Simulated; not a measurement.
The cost of calculations on C8H14

C8H14 (SMILES CC1CCC=CCC1) has 22 atoms, and is taken here as neutral and with spin multiplicity 1. A run at the PBE0-D4/def2-TZVP level (332 basis functions) needed 16 s, on 2 threads of an AMD EPYC 7R43 (Zen 3). Every run below took under a minute.

Neighbour distances: C–C 1.32 to 1.53 Å, C–H 1.08 to 1.10 Å. Single points, computed with an electronic-structure code. Hardware for each run: 2 threads of an AMD EPYC 7R43 (Zen 3).

Method     Basis                     Energy (hartree)  HOMO–LUMO gap (eV)  Wall time  Notes
r²SCAN-D4  def2-SVP (182 functions)  −312.84112        5.65                5.1 s      no search from other starts
HF         STO-3G (54 functions)     −307.40665        –                   0.67 s

No ratio is drawn from the two times, since the runs differ in settings.

Another geometry was used too. Neighbour distances: C–C 1.34 to 1.54 Å, C–H 1.10 to 1.11 Å. Single point, run with an electronic-structure code. Settings: def2-TZVP (332 functions). PBE0-D4 took 16 s on 2 threads of an AMD EPYC 7R43 (Zen 3). Result: energy −313.00414 hartree.

The PBE0-D4/def2-TZVP run was launched with:
    dft run input.yaml --threads 2 --pin off --max-ram 5220MiB --events-out events.jsonl --progress --plain --runs-dir runs

Times are wall-clock times, each measured once on a host shared with other jobs, which makes it rough. The times of the program are those of a development build of December 2026. Unless noted, its times include a search for a lower state from other starts. The results hold for the settings shown, and need not be converged.
